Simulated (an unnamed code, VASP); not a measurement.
# The cost of calculations on PbH

The system is a crystal of composition PbH. A run at the HSE06 level (2 atoms, 4×4×4 k mesh) finished in 3.1 min in VASP, with 1 MPI rank on an Intel Xeon Platinum 8259CL (Cascade Lake).

Cell: 2 atoms, space group Fm-3m, edges of 3.726 Å, angles of 60°, 18.30 Å³ per atom. Single points, run with VASP 6.6.1. Settings: no spin polarisation.

| Method | Basis | k mesh | Gap (eV) | Pressure (GPa) | Wall time | Hardware |
| --- | --- | --- | --- | --- | --- | --- |
| PBE | PAW (H, Pb_d), 500 eV | 11×11×11 | none | −1.1 | 16 s | 1 MPI rank, AMD EPYC 7R13 (Zen 3) |
| HSE06 | PAW (H, Pb_d), 400 eV | 4×4×4 | none | −1.4 | 3.1 min | 1 MPI rank, Intel Xeon Platinum 8259CL (Cascade Lake) |

No cost ratio is given, since the runs differ in hardware and settings. The time of HSE06 includes a first step with PBE, which took 3.5 s.

Starting cell: 2 atoms, space group Fm-3m, edges of 3.540 Å, angles of 60°, 15.68 Å³ per atom. Relaxation of cell and atoms, computed with the unnamed code. Further output: fields on a grid. Settings: plane waves to 500 eV with PAW; a 12×12×12 k mesh; no spin polarisation. r²SCAN result: relaxed volume 17.56 Å³/atom, no gap.

Each step of the HSE06 run was launched with `mpirun -np 1 vasp_std > vasp.out`.

Each time is the wall time of a single run on a host shared with other jobs, which makes it rough. The unnamed code was a development build of December 2026. The 4×4×4 mesh is coarse, and a denser one would cost more. Results belong to these settings; their convergence is not shown here.
